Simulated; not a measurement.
# The cost of calculations on TaS3

TaS3 has 4 atoms, and is taken here with a charge of −1 and with spin multiplicity 1. A run at the CCSD(T)/def2-TZVPPD level (212 basis functions) took 94 s, on 4 threads of an Arm Neoverse V1, building on an earlier run. Every run below took under five minutes.

Neighbour distances: Ta–S 2.23 to 2.52 Å, S–S 2.14 Å. Single points, run with an electronic-structure code. Settings: no search from other starts; core potential; started from an earlier run. Each run used 4 threads of an Arm Neoverse V1.
- PBE-D4 (def2-TZVPD, 181 functions; also forces): 2.5 s; energy −1251.31682 hartree, HOMO–LUMO gap 0.69 eV
- r²SCAN-D4 (def2-TZVPD, 181 functions): 5.0 s; energy −1251.72344 hartree, HOMO–LUMO gap 0.93 eV
- HSE06-D4 (def2-TZVPD, 181 functions): 3.0 s; energy −1251.33009 hartree, HOMO–LUMO gap 1.74 eV
- PBE0-D4 (def2-TZVPD, 181 functions): 3.3 s; energy −1251.35259 hartree, HOMO–LUMO gap 2.52 eV
- B2PLYP (def2-TZVPD, 181 functions; 15 frozen orbitals): 4.6 s; energy −1251.27531 hartree
- CCSD(T) (def2-TZVPPD, 212 functions; 15 frozen orbitals): 94 s; energy −1250.13617 hartree, correlation energy −0.99899 hartree

No ratio to PBE-D4/def2-TZVPD is drawn for the higher levels, since the runs differ in settings.

The CCSD(T)/def2-TZVPPD run was launched with `dft run in.yaml --threads 4 --pin off --events-out ev --progress --plain --max-ram 3916MiB`.

Times are wall-clock times, each measured once on a shared host, where other jobs can slow it. The program was a development build of December 2026, and later builds may differ in speed. Results belong to these settings; their convergence is not shown here.
